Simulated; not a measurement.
# How long does CCSD(T) take for SnSi2H2ClF?

SnSi2H2ClF (SMILES F[SiH]=[SiH][Sn][Cl]) has 7 atoms, and is taken here as neutral and with spin multiplicity 1. A run at the CCSD(T)/def2-SVP level (104 basis functions) finished in 9.9 s, on 2 threads of an Intel Xeon Platinum 8259CL (Cascade Lake). Every run below took under a minute.

Neighbour distances include: Sn–Cl 2.40 Å, Sn–Si 2.65 Å, Si–Si 2.19 Å, Si–F 1.63 Å. Single points, computed with an electronic-structure code. Settings: core potential. Hardware for each run: 2 threads of an Intel Xeon Platinum 8259CL (Cascade Lake).

| Method | Basis | Energy (hartree) | Correlation energy (hartree) | Wall time | Notes |
| --- | --- | --- | --- | --- | --- |
| MP2 | def2-TZVPP (235 functions) | −1352.43312 | −0.97685 | 11 s | 20 frozen orbitals |
| CCSD(T) | def2-SVP (104 functions) | −1351.61248 | −0.66172 | 9.9 s | 20 frozen orbitals |

No ratio is drawn from the two times, since the runs differ in settings.

Another geometry was used too. Neighbour distances include: Sn–Cl 2.40 Å, Sn–Si 2.52 Å, Si–Si 2.23 Å, Si–F 1.64 Å. Single point, computed with an electronic-structure code. Settings: def2-SVP (104 functions); no search from other starts; core potential. r²SCAN-D4 took 2.6 s on 2 threads of an Intel Xeon Platinum 8259CL (Cascade Lake). Result: energy −1354.13269 hartree, HOMO–LUMO gap 1.79 eV.

The CCSD(T)/def2-SVP run was launched with `dft run input.yaml --threads 2 --pin off --max-ram 4350MiB --events-out events.jsonl --progress --plain --runs-dir runs`.

Each time is the wall time of a single run on a shared host, where other jobs can slow it. The program was a development build of December 2026, and later builds may differ in speed. Unless noted, its times include a search for a lower state from other starts. The results hold for the settings shown, and need not be converged.
